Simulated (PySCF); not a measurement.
# Timings for C5H11PS: BLYP and PBE0

C5H11PS (SMILES C=C[PH](=S)CCC) has 18 atoms, and is taken here as neutral and with spin multiplicity 1. An NMR calculation at the PBE0/pcSseg-1 level (188 basis functions) needed 29 s in PySCF, on 1 thread of an Arm Neoverse V1. Every run below took under a minute.

Neighbour distances include: P–S 1.93 Å, C–P 1.82 to 1.85 Å, C–C 1.32 to 1.52 Å, P–H 1.41 Å. NMR calculations with field gradients, run with PySCF 2.14.0 (with in-house routines). Settings: density fitting. Each one ran with 1 thread of an Arm Neoverse V1.

| Method | Basis | Mean C shielding (ppm) | Mean H shielding (ppm) | HOMO–LUMO gap (eV) | Wall time | Notes |
| --- | --- | --- | --- | --- | --- | --- |
| BLYP | 6-311G** (208 functions) | 110.1 | 28.78 | 3.65 | 54 s | also a triplet excitation |
| PBE0 | pcSseg-1 (188 functions) | 114.8 | 28.29 | 5.76 | 29 s |  |

No ratio is drawn from the two times, since the runs differ in settings.

Each time is the wall time of a single run on a shared host, where other jobs can slow it. Results belong to these settings; their convergence is not shown here.
